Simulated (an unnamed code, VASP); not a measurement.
# Timings for Zn8Ga12N12O8: HSE06 and more

The system is an interface cell of composition Zn8Ga12N12O8. A run at the HSE06 level (40 atoms, 3×4×1 k mesh) finished in 53 s in the unnamed code, on one NVIDIA H100 GPU and 4 threads of an AMD EPYC 7R13 (Zen 3).

Cell: 40 atoms, edges of 5.186, 3.183 and 27.862 Å, angles of 90°. Single points with forces, populations and analysis of states, run with the unnamed code. Settings: a 3×4×1 k mesh; no spin polarisation. Hardware for each run: one NVIDIA H100 GPU and 4 threads of an AMD EPYC 7R13 (Zen 3).
- r²SCAN (plane waves to 500 eV with PAW): 8.8 s; gap 1.34 eV, largest force 0.108 eV/Å
- HSE06 (plane waves to 420 eV with PAW): 53 s; gap 2.19 eV, largest force 0.166 eV/Å

No cost ratio is given, since the runs differ in settings.

The cell is the same as above. Single point with forces, stress and fields on a grid, computed with VASP 6.6.1. Settings: plane waves to 520 eV with PAW (Ga_d, N, O, Zn); a 4×6×1 k mesh; no spin polarisation. PBEsol result: gap 0.93 eV, largest force 0.059 eV/Å.

The HSE06 run was launched with `dft run in.yaml --threads 4 --pin off --max-ram 42750MiB --runs-dir r --events-out ev --progress --plain --backend cuda --devices 0, --max-vram 37GiB`.

Times are wall-clock times, each measured once on a host shared with other jobs, which makes it rough. Other jobs may have used the GPU too. The unnamed code was a development build of December 2026, and later builds may differ in speed. Gaps lie between the cell's highest filled and lowest empty level on the k mesh. The results hold for the settings shown, and need not be converged.
